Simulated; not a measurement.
# What PBE and PBE0 cost for Ag3H4

Ag3H4 has 7 atoms, and is taken here with a charge of −1 and with spin multiplicity 1. A run at the PBE0-D4/def2-TZVPD level (156 basis functions) took 3.7 s, on 4 threads of an Arm Neoverse N1, building on an earlier run. Every run below took under ten seconds.

Neighbour distances: Ag–Ag 2.69 to 2.86 Å, Ag–H 1.75 to 2.16 Å, H–H 0.77 Å. Single points, computed with an electronic-structure code. Settings: def2-TZVPD (156 functions); no search from other starts; core potential; started from an earlier run. Hardware for each run: 4 threads of an Arm Neoverse N1.
- PBE-D4: 3.1 s; energy −443.45080 hartree, HOMO–LUMO gap 1.46 eV
- r²SCAN-D4: 7.0 s; energy −443.55921 hartree, HOMO–LUMO gap 1.69 eV
- PBE0-D4: 3.7 s; energy −443.38064 hartree, HOMO–LUMO gap 2.56 eV

No ratio to PBE-D4 is drawn for r²SCAN-D4 or PBE0-D4, because of a start from an earlier run. The highest filled level lies above zero in at least one run, where the extra charge is then held only by the finite basis.

The PBE0-D4 run was launched with `dft run in.yaml --threads 4 --pin off --events-out ev --progress --plain --max-ram 3916MiB`.

Each time is the wall time of a single run on a shared host, where other jobs can slow it. The times of the program are those of a development build of December 2026. The results hold for the settings shown, and need not be converged.
